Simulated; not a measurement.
# The cost of calculations on C2H4BeGe

C2H4BeGe (SMILES C[C]1=[Ge+][BeH-]1) has 8 atoms, and is taken here as neutral and with spin multiplicity 3, which need not be its ground state. A run at the PBE0/def2-TZVPD level (186 basis functions) needed 42 s, on 2 threads of an Intel Xeon at 2.5 GHz (Skylake/Cascade Lake). Every run below took under a minute.

Neighbour distances include: Ge–C 1.76 Å, Be–Ge 2.59 Å, C–C 1.51 Å, Be–C 1.69 Å. Single point, run with an electronic-structure code. Settings: def2-TZVPD (186 functions); unrestricted. PBE0 took 42 s on 2 threads of an Intel Xeon at 2.5 GHz (Skylake/Cascade Lake). Result: energy −2169.86349 hartree.

Another geometry was used too. Neighbour distances include: Ge–C 1.79 Å, Be–Ge 2.43 Å, C–C 1.50 Å, Be–C 1.69 Å. Single point, run with an electronic-structure code. Settings: def2-SVP (89 functions); unrestricted; no search from other starts. r²SCAN-D4 took 17 s on 2 threads of an Intel Xeon at 2.5 GHz (Skylake/Cascade Lake). Result: energy −2169.83648 hartree.

The PBE0/def2-TZVPD run was launched with `dft run input.yaml --threads 2 --pin off --max-ram 4350MiB --events-out events.jsonl --progress --plain --runs-dir runs`.

Times are wall-clock times, each measured once on a host shared with other jobs, which makes it rough. The times of the program are those of a development build of December 2026. Unless noted, its times include a search for a lower state from other starts. Results belong to these settings; their convergence is not shown here.
